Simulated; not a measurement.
# The cost of calculations on C2H6OSi

C2H6OSi (SMILES O=CC[SiH3]) has 10 atoms, and is taken here as neutral and with spin multiplicity 1. A run at the CCSD(T)/def2-TZVPP level (219 basis functions) finished in 1.9 min, on 2 threads of an Arm Neoverse V1.

Neighbour distances include: Si–C 1.89 Å, C–O 1.20 Å, C–C 1.50 Å, Si–H 1.48 to 1.49 Å. Single points, computed with an electronic-structure code. Each one ran with 2 threads of an Arm Neoverse V1.

| Method | Basis | Energy (hartree) | Correlation energy (hartree) | HOMO–LUMO gap (eV) | Dipole (D) | Wall time | Notes |
| --- | --- | --- | --- | --- | --- | --- | --- |
| LDA | def2-TZVPP (219 functions) | −442.13222 | – | 3.90 | – | 1.9 s |  |
| revPBE-D4 | def2-TZVPP (219 functions) | −444.50665 | – | 4.06 | – | 2.9 s |  |
| B97M-V | def2-TZVPP (219 functions) | −444.49722 | – | 4.89 | – | 14 s |  |
| r²SCAN-D4 | def2-TZVPP (219 functions) | −444.47953 | – | 4.59 | 2.72 | 7.0 s | also forces |
| HSE06-D4 | def2-TZVPP (219 functions) | −444.27967 | – | 6.03 | – | 4.2 s |  |
| PBE0-D4 | def2-TZVPP (219 functions) | −444.29508 | – | 6.83 | – | 3.8 s |  |
| ωB97X-V | def2-TZVPP (219 functions) | −444.49950 | – | 11.73 | – | 11 s |  |
| PBE-QIDH | def2-TZVPP (219 functions) | −444.18185 | – | – | – | 7.5 s | 8 frozen orbitals |
| MP2 | def2-QZVPP (421 functions) | −443.83950 | −0.73673 | – | – | 32 s | 8 frozen orbitals |
| RPA@PBE | def2-TZVPP (219 functions) | −444.19466 | −1.15918 | – | – | 7.5 s | 8 frozen orbitals |
| CCSD(T) | def2-TZVPP (219 functions) | −443.84293 | −0.75625 | – | – | 1.9 min | 8 frozen orbitals |

On like hardware and at like settings, PBE-QIDH/def2-TZVPP took about 4.0 times as long as LDA/def2-TZVPP, RPA@PBE/def2-TZVPP about 4.0 times and CCSD(T)/def2-TZVPP about 62 times. No ratio to LDA/def2-TZVPP is drawn for r²SCAN-D4/def2-TZVPP or MP2/def2-QZVPP, since the runs differ in settings.

The CCSD(T)/def2-TZVPP run was launched with `dft run in.yaml --threads 2 --pin off --events-out ev --progress --plain --max-ram 4352MiB`.

Times are wall-clock times, each measured once on a host shared with other jobs, which makes it rough. The program was a development build of December 2026, and later builds may differ in speed. Unless noted, its times include a search for a lower state from other starts. The results hold for the settings shown, and need not be converged.
